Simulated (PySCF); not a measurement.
Timings for C5H6N2O: PBE0 and B3LYP

C5H6N2O (SMILES COc1cnccn1) has 14 atoms, and is taken here as neutral and with spin multiplicity 1. An NMR calculation at the B3LYP/pcSseg-1 level (166 basis functions) finished in 18 s in PySCF, on 1 thread of an Arm Neoverse V1. Every run below took under a minute.

Neighbour distances: C–O 1.34 to 1.42 Å, C–N 1.31 to 1.33 Å, C–C 1.38 to 1.41 Å, C–H 1.08 to 1.09 Å. NMR calculations with field gradients, computed with PySCF 2.14.0 (with in-house routines). Settings: pcSseg-1 (166 functions); density fitting. Each run used 1 thread of an Arm Neoverse V1.

Method  Mean C shielding (ppm)  Mean H shielding (ppm)  HOMO–LUMO gap (eV)  Wall time
B3LYP   50.4                    25.57                   5.47                18 s
PBE0    56.3                    25.41                   5.88                18 s

No ratio is drawn from the two times, since the runs differ in settings.

Times are wall-clock times, each measured once on a shared host, where other jobs can slow it. The results hold for the settings shown, and need not be converged.
